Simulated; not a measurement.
# Timings for C5H11FSi: HF and r²SCAN

C5H11FSi (SMILES C=C(CC)C[SiH2]F) has 18 atoms, and is taken here as neutral and with spin multiplicity 1. A run at the r²SCAN-D4/def2-SVP level (157 basis functions) finished in 2.3 s, on 4 threads of an Arm Neoverse V1. Every run below took under ten seconds.

Neighbour distances include: Si–F 1.61 Å, Si–C 1.90 Å, C–C 1.32 to 1.53 Å, Si–H 1.45 to 1.46 Å. Single points, computed with an electronic-structure code. Each run used 4 threads of an Arm Neoverse V1.

| Method | Basis | Energy (hartree) | Wall time | Notes |
| --- | --- | --- | --- | --- |
| r²SCAN-D4 | def2-SVP (157 functions) | −586.02067 | 2.3 s | no search from other starts |
| HF | STO-3G (50 functions) | −577.07915 | 0.22 s |  |

No ratio is drawn from the two times, since the runs differ in settings.

The r²SCAN-D4/def2-SVP run was launched with `dft run input.yaml --threads 4 --pin off --max-ram 7830MiB --events-out events.jsonl --progress --plain --runs-dir runs`.

Each time is the wall time of a single run on a host shared with other jobs, which makes it rough. The times of the program are those of a development build of December 2026. Unless noted, its times include a search for a lower state from other starts. The results hold for the settings shown, and need not be converged.
